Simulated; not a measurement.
InBNH3 at 11 levels of theory: results, times and hardware

InBNH3 has 6 atoms, and is taken here as neutral and with spin multiplicity 1. A run at the CCSD(T)/def2-TZVPP level (154 basis functions) finished in 29 s, on 2 threads of an Arm Neoverse V1. Every run below took under a minute.

Neighbour distances include: In–N 2.14 Å, In–B 2.81 Å, B–N 1.38 Å, N–H 1.01 Å. Single points, computed with an electronic-structure code. Settings: core potential. Each one ran with 2 threads of an Arm Neoverse V1.

Method      Basis                       Energy (hartree)  Correlation energy (hartree)  HOMO–LUMO gap (eV)  Dipole (D)  Wall time  Notes
BLYP-D4     def2-TZVPP (154 functions)  −271.56966        –                             3.63                –           1.9 s
revPBE-D4   def2-TZVPP (154 functions)  −271.66695        –                             3.71                –           1.6 s
B97M-V      def2-TZVPP (154 functions)  −271.62826        –                             3.82                –           7.5 s
r²SCAN-D4   def2-TZVPP (154 functions)  −271.64616        –                             4.13                2.13        3.7 s      also forces
HSE06-D4    def2-TZVPP (154 functions)  −271.51908        –                             4.62                –           2.4 s
PBE0-D4     def2-TZVPP (154 functions)  −271.52532        –                             5.36                –           2.2 s
r²SCANh-D4  def2-TZVPP (154 functions)  −271.62824        –                             4.75                –           3.6 s
PBE-QIDH    def2-TZVPP (154 functions)  −271.30199        –                             –                   –           4.3 s      6 frozen orbitals
MP2         def2-QZVPP (286 functions)  −270.98267        −0.80107                      –                   –           10 s       6 frozen orbitals
RPA@PBE     def2-TZVPP (154 functions)  −271.04728        −0.90952                      –                   –           5.5 s      6 frozen orbitals
CCSD(T)     def2-TZVPP (154 functions)  −270.80044        −0.62395                      –                   –           29 s       6 frozen orbitals

At the same numerical settings on the same kind of machine, PBE-QIDH/def2-TZVPP took about 2.3 times as long as BLYP-D4/def2-TZVPP, RPA@PBE/def2-TZVPP about 3.0 times and CCSD(T)/def2-TZVPP about 16 times. No ratio to BLYP-D4/def2-TZVPP is drawn for r²SCAN-D4/def2-TZVPP or MP2/def2-QZVPP, since the runs differ in settings.

The CCSD(T)/def2-TZVPP run was launched with:
    dft run in.yaml --threads 2 --pin off --events-out ev --progress --plain --max-ram 4352MiB

Times are wall-clock times, each measured once on a shared host, where other jobs can slow it. The times of the program are those of a development build of December 2026. Unless noted, its times include a search for a lower state from other starts. The results hold for the settings shown, and need not be converged.
